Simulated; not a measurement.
# How long does r²SCAN take for C5H4FN3?

C5H4FN3 (SMILES N#Cc1[nH]ncc1CF) has 13 atoms, and is taken here as neutral and with spin multiplicity 1. A run at the r²SCAN-D4/def2-SVP level (146 basis functions) finished in 2.0 s, on 4 threads of an Arm Neoverse V1. Every run below took under ten seconds.

Neighbour distances include: C–F 1.38 Å, N–N 1.32 Å, C–N 1.15 to 1.36 Å, C–C 1.39 to 1.49 Å. Single points, run with an electronic-structure code. Each one ran with 4 threads of an Arm Neoverse V1.
- r²SCAN-D4 (def2-SVP, 146 functions; no search from other starts): 2.0 s; energy −456.40632 hartree
- HF (STO-3G, 49 functions): 0.22 s; energy −448.54743 hartree

No cost ratio is given, since the runs differ in settings.

The r²SCAN-D4/def2-SVP run was launched with `dft run input.yaml --threads 4 --pin off --max-ram 7830MiB --events-out events.jsonl --progress --plain --runs-dir runs`.

Each time is the wall time of a single run on a shared host, where other jobs can slow it. The program was a development build of December 2026, and later builds may differ in speed. Unless noted, its times include a search for a lower state from other starts. The results hold for the settings shown, and need not be converged.
